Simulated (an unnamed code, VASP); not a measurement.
# How long does HSE06 take for Mg7Zn5O12?

The system is an interface cell of composition Mg7Zn5O12. A run at the HSE06 level (24 atoms, 4×4×1 k mesh) finished in 64 s in the unnamed code, on one NVIDIA H100 GPU and 2 threads of an AMD EPYC 7R13 (Zen 3).

Cell: 24 atoms, edges of 3.302, 3.302 and 30.345 Å, angles of 90°, 90° and 120°. Single point with forces, populations and analysis of states, run with the unnamed code. Settings: plane waves to 420 eV with PAW; a 4×4×1 k mesh; no spin polarisation. HSE06 took 64 s on one NVIDIA H100 GPU and 2 threads of an AMD EPYC 7R13 (Zen 3). Result: gap 2.90 eV, largest force 0.129 eV/Å.

The cell is the same as above. Single point with forces and stress, computed with VASP 6.6.1. Settings: plane waves to 520 eV with PAW (Mg, O, Zn); a 6×6×1 k mesh; no spin polarisation; PBEsol. Result: gap 1.15 eV, largest force 0.069 eV/Å.

The HSE06 run was launched with `dft run in.yaml --threads 2 --pin off --max-ram 30400MiB --runs-dir r --events-out ev --progress --plain --backend cuda --devices 0, --max-vram 18GiB`.

Each time is the wall time of a single run on a shared host, where other jobs can slow it. Other jobs may have used the GPU too. The unnamed code was a development build of December 2026, and later builds may differ in speed. Gaps lie between the cell's highest filled and lowest empty level on the k mesh. The results hold for the settings shown, and need not be converged.
